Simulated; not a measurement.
# NbSi11N16 at 3 levels of theory: results, times and hardware

The system is a supercell of composition NbSi11N16 with a charge of −1 per cell. A run at the HSE06 level (28 atoms, 1×1×1 shifted k mesh) finished in 26 s, on 8 threads of an AMD EPYC 7R43 (Zen 3), building on an earlier run. Every run below took under a minute.

Cell: 28 atoms, edges of 7.663, 7.663 and 5.852 Å, angles of 90°, 90° and 120°, 10.63 Å³ per atom. Single points with forces, computed with an electronic-structure code. Settings: a 1×1×1 shifted k mesh; spin-polarised; total moment held. Each one ran with 8 threads of an AMD EPYC 7R43 (Zen 3).
- PBE (plane waves to 550 eV with PAW (an earlier set)): 3.9 s; gap 0.85 eV, largest force 0.024 eV/Å, net moment 2.00 μB
- r²SCAN (plane waves to 500 eV with PAW (an earlier set)): 7.3 s; gap 1.43 eV, largest force 0.484 eV/Å, net moment 2.00 μB
- HSE06 (plane waves to 420 eV with PAW (an earlier set); started from an earlier run; also populations, field gradients and analysis of states): 26 s; gap 2.36 eV, largest force 0.393 eV/Å, net moment 2.00 μB

No ratio to PBE is drawn for r²SCAN or HSE06, since the runs differ in settings.

The HSE06 run was launched with `dft run input.yaml --threads 8 --pin off --max-ram 18841MiB --backend cpu --events-out ev --progress --plain --runs-dir out`.

Times are wall-clock times, each measured once on a shared host, where other jobs can slow it. The times of the program are those of a development build of December 2026. With spin, its times can include a search for a lower state. Gaps lie between the cell's highest filled and lowest empty level on the k mesh. The 1×1×1 mesh is coarse, and a denser one would cost more. The results hold for the settings shown, and need not be converged.
